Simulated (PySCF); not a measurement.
# C2H3O at 7 levels of theory: results, times and hardware

C2H3O (SMILES [CH-]1CO1) has 6 atoms, and is taken here with a charge of −1 and with spin multiplicity 1. A run at the B3LYP-D3(BJ)/ma-def2-TZVP level (123 basis functions) took 0.88 s in PySCF, on 1 thread of an AMD EPYC 9R45 (Zen 5).

Neighbour distances: C–O 1.39 to 1.52 Å, C–C 1.49 Å, C–H 1.11 to 1.13 Å. Single points, computed with PySCF 2.14.0 (with in-house routines). Settings: ma-def2-TZVP (123 functions); density fitting. Each one ran with 1 thread of an AMD EPYC 9R45 (Zen 5).

| Method | Energy (hartree) | HOMO–LUMO gap (eV) | Wall time |
| --- | --- | --- | --- |
| BLYP-D3(BJ) | −153.15375 | 1.28 | 2.2 s |
| PBE-D3(BJ) | −153.01606 | 1.33 | 2.4 s |
| r²SCAN-D3(BJ) | −153.10477 | 2.09 | 3.7 s |
| HF | −152.25714 | 6.94 | 0.26 s |
| B3LYP-D3(BJ) | −153.19980 | 2.55 | 0.88 s |
| HSE06 | −153.02635 | 2.25 | 2.5 s |
| PBE0-D3(BJ) | −153.01493 | 2.90 | 0.86 s |

No ratio to PBE-D3(BJ) is drawn for the higher levels, because of different settings or a very short run. The highest filled level lies above zero in at least one run, where the extra charge is then held only by the finite basis.

Each time is the wall time of a single run on a host shared with other jobs, which makes it rough. Results belong to these settings; their convergence is not shown here.
